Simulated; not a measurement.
# What PBE and r²SCAN cost for ZrSi2O6

The system is a crystal of composition ZrSi2O6. A relaxation of cell and atoms at the r²SCAN level (9 atoms, 8×8×8 k mesh) finished in 6.8 min, on 2 threads of an Arm Neoverse V1.

Starting cell: 9 atoms, space group Immm, edges of 3.334, 4.715 and 5.775 Å, angles of 114.1°, 106.8° and 90°, 8.74 Å³ per atom. Relaxation of cell and atoms, run with an electronic-structure code. Further output: fields on a grid. Settings: plane waves to 500 eV with PAW; an 8×8×8 k mesh; no spin polarisation. r²SCAN took 6.8 min on 2 threads of an Arm Neoverse V1. Result: relaxed volume 10.68 Å³/atom, gap 2.76 eV.

Starting cell: 9 atoms, space group Immm, edges of 3.365, 4.759 and 5.828 Å, angles of 114.1°, 106.8° and 90°, 8.98 Å³ per atom. Relaxation of cell and atoms, run with an electronic-structure code. Settings: plane waves to 420 eV with PAW; an 8×8×8 k mesh; no spin polarisation. PBE took 87 s on 2 threads of an AMD EPYC 9R45 (Zen 5). Result: relaxed volume 11.20 Å³/atom, gap 2.13 eV.

The r²SCAN run was launched with `dft run input.yaml --threads 2 --pin off --max-ram 5120MiB --backend cpu --events-out ev --progress --plain --runs-dir out`.

Each time is the wall time of a single run on a shared host, where other jobs can slow it. The program was a development build of December 2026, and later builds may differ in speed. Gaps are read on the k mesh, which can miss the band edges. Results belong to these settings; their convergence is not shown here.
